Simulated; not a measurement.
Timings for TiOCl2: PBE, CCSD(T) and more

TiOCl2 has 4 atoms, and is taken here with a charge of +1 and with spin multiplicity 2. A run at the CCSD(T)/def2-TZVPP level (179 basis functions) finished in 66 s, on 4 threads of an AMD EPYC 9R45 (Zen 5).

Neighbour distances: Ti–Cl 2.22 Å, Ti–O 1.58 Å. Single points, computed with an electronic-structure code. Settings: unrestricted. Hardware for each run: 4 threads of an AMD EPYC 9R45 (Zen 5).

Method     Basis                       Energy (hartree)  Correlation energy (hartree)  Wall time  Notes
PBE-D4     def2-TZVPP (179 functions)  −1844.28758       –                             7.0 s
r²SCAN-D4  def2-TZVPP (179 functions)  −1844.81491       –                             18 s
B3LYP-D4   def2-TZVPP (179 functions)  −1844.97051       –                             8.5 s
PBE0-D4    def2-TZVPP (179 functions)  −1844.33263       –                             4.1 s
ωB97M-V    def2-TZVPP (179 functions)  −1844.77292       –                             22 s
B2PLYP     def2-TZVPP (179 functions)  −1844.44892       –                             18 s       16 frozen orbitals
MP2        def2-QZVPP (290 functions)  −1843.19372       −1.06079                      2.1 min    16 frozen orbitals
CCSD(T)    def2-TZVPP (179 functions)  −1843.17852       −1.09000                      66 s       16 frozen orbitals

No ratio to PBE-D4/def2-TZVPP is drawn for the higher levels, because of different settings or searches for a lower state. The T1 diagnostic reaches 0.081, so coupled cluster is less dependable here than usual.

The CCSD(T)/def2-TZVPP run was launched with:
    dft run in.yaml --threads 4 --pin off --events-out ev --progress --plain --max-ram 10444MiB

Each time is the wall time of a single run on a host shared with other jobs, which makes it rough. The program was a development build of December 2026, and later builds may differ in speed. Unless noted, its times include a search for a lower state from other starts. The results hold for the settings shown, and need not be converged.
